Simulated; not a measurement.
The cost of calculations on C2H8FNSi

C2H8FNSi (SMILES CCN[SiH2]F) has 13 atoms, and is taken here as neutral and with spin multiplicity 1. A run at the CCSD(T)/def2-TZVPP level (278 basis functions) needed 5.1 min, on 4 threads of an Arm Neoverse V1. Every run below took under ten minutes.

Neighbour distances include: Si–F 1.61 Å, Si–N 1.69 Å, C–N 1.45 Å, C–C 1.52 Å. Single points, run with an electronic-structure code. Hardware for each run: 4 threads of an Arm Neoverse V1.

Method      Basis                       Energy (hartree)  Correlation energy (hartree)  HOMO–LUMO gap (eV)  Dipole (D)  Wall time  Notes
LDA         def2-TZVPP (278 functions)  −522.29388        –                             5.83                –           1.6 s
revPBE-D4   def2-TZVPP (278 functions)  −525.19697        –                             5.93                –           2.8 s
B97M-V      def2-TZVPP (278 functions)  −525.19561        –                             6.46                –           13 s
r²SCAN-D4   def2-TZVPP (278 functions)  −525.16616        –                             6.68                2.09        6.5 s      also forces
HSE06-D4    def2-TZVPP (278 functions)  −524.91920        –                             7.33                –           4.1 s
PBE0-D4     def2-TZVPP (278 functions)  −524.93855        –                             8.11                –           3.6 s
r²SCAN0-D4  def2-TZVPP (278 functions)  −525.13830        –                             8.65                –           6.5 s
B2PLYP      def2-TZVPP (278 functions)  −525.02169        –                             –                   –           7.0 s      9 frozen orbitals
MP2         def2-QZVPP (538 functions)  −524.45243        −1.00921                      –                   –           33 s       9 frozen orbitals
RPA@PBE     def2-TZVPP (278 functions)  −524.90285        −1.54022                      –                   –           7.5 s      9 frozen orbitals
CCSD(T)     def2-TZVPP (278 functions)  −524.43860        −1.01646                      –                   –           5.1 min    9 frozen orbitals

At the same numerical settings on the same kind of machine, B2PLYP/def2-TZVPP took about 4.2 times as long as LDA/def2-TZVPP, RPA@PBE/def2-TZVPP about 4.6 times and CCSD(T)/def2-TZVPP about 180 times. No ratio to LDA/def2-TZVPP is drawn for r²SCAN-D4/def2-TZVPP or MP2/def2-QZVPP, since the runs differ in settings.

The CCSD(T)/def2-TZVPP run was launched with:
    dft run in.yaml --threads 4 --pin off --events-out ev --progress --plain --max-ram 10444MiB

Times are wall-clock times, each measured once on a shared host, where other jobs can slow it. The program was a development build of December 2026, and later builds may differ in speed. Unless noted, its times include a search for a lower state from other starts. Results belong to these settings; their convergence is not shown here.
